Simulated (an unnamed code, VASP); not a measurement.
# How long does r²SCAN take for Hf2PbSb4?

The system is a crystal of composition Hf2PbSb4. A relaxation of cell and atoms at the r²SCAN+rVV10 level (7 atoms, 8×8×8 k mesh) finished in 1.7 min in the unnamed code, on 4 threads of an Intel Xeon 6975P-C (Granite Rapids).

Starting cell: 7 atoms, space group Immm, edges of 12.087 Å, angles of 161.6°, 161.1° and 26.5°, 25.86 Å³ per atom. Relaxation of cell and atoms, computed with the unnamed code. Settings: plane waves to 500 eV with PAW; an 8×8×8 k mesh; no spin polarisation. r²SCAN+rVV10 took 1.7 min on 4 threads of an Intel Xeon 6975P-C (Granite Rapids). Result: relaxed volume 26.59 Å³/atom, no gap.

The cell is the same as at the start above. Single point with forces and stress, computed with VASP 6.6.1. Settings: plane waves to 500 eV with PAW (Hf_pv, Pb_d, Sb); a 6×6×6 k mesh; no spin polarisation; PBEsol. Result: no gap, pressure −0.1 GPa.

The r²SCAN+rVV10 run was launched with `dft run input.yaml --threads 4 --pin off --max-ram 4608MiB --backend cpu --events-out ev --progress --plain --runs-dir out`.

Each time is the wall time of a single run on a shared host, where other jobs can slow it. The times of the unnamed code are those of a development build of December 2026. The results hold for the settings shown, and need not be converged.
